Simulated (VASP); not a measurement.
# How long does r²SCAN take for NaCaSc?

The system is a periodic cell of composition NaCaSc. A run at the r²SCAN level (6 atoms, 4×4×2 shifted k mesh) took 9.4 min in VASP, with 1 MPI rank on an AMD EPYC 7R43 (Zen 3).

Cell: 6 atoms, space group P1, edges of 4.335, 4.269 and 8.755 Å, angles of 75.9°, 77.4° and 90.7°, 25.50 Å³ per atom. Single points with forces and stress, run with VASP 6.6.1. Settings: plane waves to 520 eV with PAW (Ca_sv, Na_pv, Sc_sv); a 4×4×2 shifted k mesh; no spin polarisation. Each one ran with 1 MPI rank on an AMD EPYC 7R43 (Zen 3).

| Method | Gap (eV) | Pressure (GPa) | Largest force (eV/Å) | Wall time |
| --- | --- | --- | --- | --- |
| revPBE | none | 10.5 | 1.601 | 2.9 min |
| r²SCAN | none | 9.8 | 1.509 | 9.4 min |

No cost ratio is given, since the runs differ in settings. The forces show that the atoms are well away from equilibrium. The time of r²SCAN includes a first step with PBE, which took 2.5 min.

Each step of the r²SCAN run was launched with `mpirun -np 1 vasp_std > vasp.out`.

Each time is the wall time of a single run on a host shared with other jobs, which makes it rough. Results belong to these settings; their convergence is not shown here.
